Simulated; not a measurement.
# The cost of calculations on Cr2O

Cr2O has 3 atoms, and is taken here with a charge of +1 and with spin multiplicity 2. A run at the RPA@PBE/def2-TZVP level (121 basis functions) took 10 s, on 4 threads of an Arm Neoverse V2, building on an earlier run.

Neighbour distances: Cr–O 1.68 to 1.93 Å. Single points, run with an electronic-structure code. Settings: unrestricted. Hardware for each run: 4 threads of an Arm Neoverse V2.

| Method | Basis | Energy (hartree) | Correlation energy (hartree) | Wall time | Notes |
| --- | --- | --- | --- | --- | --- |
| PBE-D4 | def2-TZVP (121 functions) | −2163.43271 | – | 7.5 s | no search from other starts; started from an earlier run |
| revPBE-D4 | def2-TZVP (121 functions) | −2163.75803 | – | 7.5 s | no search from other starts; started from an earlier run |
| r²SCAN-D4 | def2-TZVP (121 functions) | −2163.88565 | – | 26 s | no search from other starts; started from an earlier run; also forces |
| HF | 6-31G (63 functions) | −2160.92673 | – | 2.5 s | no search from other starts |
| B3LYP-D4 | def2-TZVP (121 functions) | −2164.00311 | – | 10 s | no search from other starts; started from an earlier run |
| HSE06-D4 | def2-TZVP (121 functions) | −2163.44243 | – | 24 s | no search from other starts; started from an earlier run |
| PBE0-D4 | def2-TZVP (121 functions) | −2163.45979 | – | 2.0 min | started from an earlier run |
| PBE-QIDH | def2-TZVP (121 functions) | −2163.14135 | – | 6.0 s | 11 frozen orbitals; no search from other starts; started from an earlier run |
| MP2 | def2-TZVP (121 functions) | −2162.25007 | −0.87329 | 2.0 s | 11 frozen orbitals; no search from other starts; started from an earlier run |
| RPA@PBE | def2-TZVP (121 functions) | −2162.67054 | −1.45274 | 10 s | 11 frozen orbitals; no search from other starts; started from an earlier run |

No ratio to PBE-D4/def2-TZVP is drawn for the higher levels, because of different settings or a start from an earlier run. ⟨S²⟩ of the unrestricted determinant reaches 4.77, against 0.75 for a pure spin state.

The RPA@PBE/def2-TZVP run was launched with `dft run in.yaml --threads 4 --pin off --events-out ev --progress --plain --max-ram 3916MiB`.

Each time is the wall time of a single run on a host shared with other jobs, which makes it rough. The program was a development build of December 2026, and later builds may differ in speed. Unless noted, its times include a search for a lower state from other starts. The results hold for the settings shown, and need not be converged.
